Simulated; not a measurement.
# W2P2 at 3 levels of theory: results, times and hardware

W2P2 has 4 atoms, and is taken here with a charge of +1 and with spin multiplicity 2. A run at the PBE0-D4/def2-TZVP level (154 basis functions) needed 7.5 s, on 4 threads of an Arm Neoverse V1, building on an earlier run.

Neighbour distances: W–W 2.24 Å, W–P 2.23 to 2.52 Å. Single points, computed with an electronic-structure code. Settings: def2-TZVP (154 functions); unrestricted; no search from other starts; core potential; started from an earlier run. Each run used 4 threads of an Arm Neoverse V1.

| Method | Energy (hartree) | Wall time |
| --- | --- | --- |
| PBE-D4 | −816.44067 | 3.9 s |
| r²SCAN-D4 | −816.65452 | 12 s |
| PBE0-D4 | −816.35185 | 7.5 s |

No ratio to PBE-D4 is drawn for r²SCAN-D4 or PBE0-D4, because of a start from an earlier run.

The PBE0-D4 run was launched with `dft run in.yaml --threads 4 --pin off --events-out ev --progress --plain --max-ram 3916MiB`.

Each time is the wall time of a single run on a shared host, where other jobs can slow it. The program was a development build of December 2026, and later builds may differ in speed. Results belong to these settings; their convergence is not shown here.
